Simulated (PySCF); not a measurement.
# What B3LYP and HSE06 cost for C5H11OP

C5H11OP (SMILES CC(C)P1(=O)CC1) has 18 atoms, and is taken here as neutral and with spin multiplicity 1. An NMR calculation at the HSE06/def2-SVPD level (235 basis functions) took 44 s in PySCF, on 1 thread of an Intel Xeon Platinum 8488C (Sapphire Rapids). Every run below took under a minute.

Neighbour distances: P–O 1.47 Å, C–P 1.81 to 1.85 Å, C–C 1.52 to 1.56 Å, C–H 1.08 to 1.10 Å. NMR calculations with field gradients, computed with PySCF 2.14.0 (with in-house routines). Settings: density fitting. Hardware for each run: 1 thread of an Intel Xeon Platinum 8488C (Sapphire Rapids).

| Method | Basis | Mean C shielding (ppm) | Mean H shielding (ppm) | HOMO–LUMO gap (eV) | Wall time | Notes |
| --- | --- | --- | --- | --- | --- | --- |
| B3LYP | pcSseg-0 (89 functions) | 172.8 | 31.96 | 7.67 | 9.2 s |  |
| HSE06 | def2-SVPD (235 functions) | 178.3 | 30.37 | 7.04 | 44 s | continuum solvent, tetrahydrofuran |
| PBE0 | pcSseg-1 (181 functions) | 169.6 | 30.41 | 7.95 | 25 s |  |

No ratio to B3LYP/pcSseg-0 is drawn for HSE06/def2-SVPD or PBE0/pcSseg-1, since the runs differ in settings.

Times are wall-clock times, each measured once on a shared host, where other jobs can slow it. Results belong to these settings; their convergence is not shown here.
